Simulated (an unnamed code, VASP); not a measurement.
KAsO3: results and run times by method

The system is a crystal of composition KAsO3. A relaxation of cell and atoms at the r²SCAN+rVV10 level (5 atoms, 6×6×6 k mesh) needed 4.5 min in VASP, with 1 MPI rank on an Intel Xeon.

Starting cell: 5 atoms, space group Pm-3m, edges of 3.781 Å, angles of 90°, 10.81 Å³ per atom. Relaxation of cell and atoms, computed with VASP 6.6.1. Settings: plane waves to 660 eV with PAW (As, K_sv, O); a 6×6×6 k mesh; no spin polarisation. r²SCAN+rVV10 took 4.5 min with 1 MPI rank on an Intel Xeon. Result: relaxed volume 10.54 Å³/atom, no gap.

The time of r²SCAN+rVV10 includes a first relaxation with PBE, which took 37 s.

Starting cell: 5 atoms, space group Pm-3m, edges of 4.329 Å, angles of 90°, 16.23 Å³ per atom. Relaxation of cell and atoms, computed with the unnamed code. Further output: fields on a grid. Settings: plane waves to 420 eV with PAW; a 6×6×6 k mesh; no spin polarisation; PBEsol on 2 threads of an Arm Neoverse V2. Result: relaxed volume 10.81 Å³/atom, no gap.

Each step of the r²SCAN+rVV10 run was launched with:
    mpirun -np 1 vasp_std > vasp.out

Times are wall-clock times, each measured once on a shared host, where other jobs can slow it. The unnamed code was a development build of December 2026. The results hold for the settings shown, and need not be converged.
